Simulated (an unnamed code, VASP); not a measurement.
La3In at 2 levels of theory: results, times and hardware

The system is a periodic cell of composition La3In. A run at the r²SCAN level (32 atoms, 2×2×2 shifted k mesh) needed 35 min in VASP, with 1 MPI rank on an Intel Xeon.

Cell: 32 atoms, space group Pm-3m, edges of 10.141 Å, angles of 90°, 32.59 Å³ per atom. Single point with forces, stress and fields on a grid, computed with the unnamed code. Settings: plane waves to 420 eV with PAW; a 2×2×2 shifted k mesh; no spin polarisation; PBE. Result: gap 0.03 eV, pressure 0.1 GPa.

Cell: 32 atoms, space group Pm-3m, edges of 10.141 Å, angles of 90°, 32.59 Å³ per atom. Single point with fields on a grid, run with VASP 6.6.1. Settings: plane waves to 550 eV with PAW (In_d, La); a 2×2×2 shifted k mesh; no spin polarisation. r²SCAN took 35 min with 1 MPI rank on an Intel Xeon. Result: no gap, pressure 0.3 GPa.

The time of r²SCAN includes a first step with PBE, which took 11 min.

Each step of the r²SCAN run was launched with:
    mpirun -np 1 vasp_std > vasp.out

Times are wall-clock times, each measured once on a host shared with other jobs, which makes it rough. Gaps are read on the k mesh, which can miss the band edges. The results hold for the settings shown, and need not be converged.
